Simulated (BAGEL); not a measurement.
How long does B3LYP take for CH5MgNS?

CH5MgNS (SMILES C[S][Mg][NH2]) has 9 atoms, and is taken here as neutral and with spin multiplicity 1. A run at the B3LYP/cc-pVDZ level (89 basis functions) took 9.3 s in BAGEL, on 1 thread of an Arm Neoverse V2. Every run below took under a minute.

Neighbour distances include: Mg–S 2.29 Å, C–S 1.83 Å, Mg–N 1.88 Å, N–H 1.01 Å. Single points, run with BAGEL 1.2.2. Settings: cc-pVDZ (89 functions); density fitting with qzvpp-jkfit. Each one ran with 1 thread of an Arm Neoverse V2.

Method  Energy (hartree)  HOMO–LUMO gap (eV)  Dipole (D)  Wall time
HF      −692.42643        10.44               2.03        1.5 s
B3LYP   −694.22828        4.79                1.89        9.3 s
PBE0    −693.83042        5.31                1.96        10 s

No ratio to HF is drawn for B3LYP or PBE0, because of a very short run.

The B3LYP run was launched with:
    BAGEL_NUM_THREADS=1 BAGEL input.json > input.out

Each time is the wall time of a single run on a host shared with other jobs, which makes it rough. The results hold for the settings shown, and need not be converged.
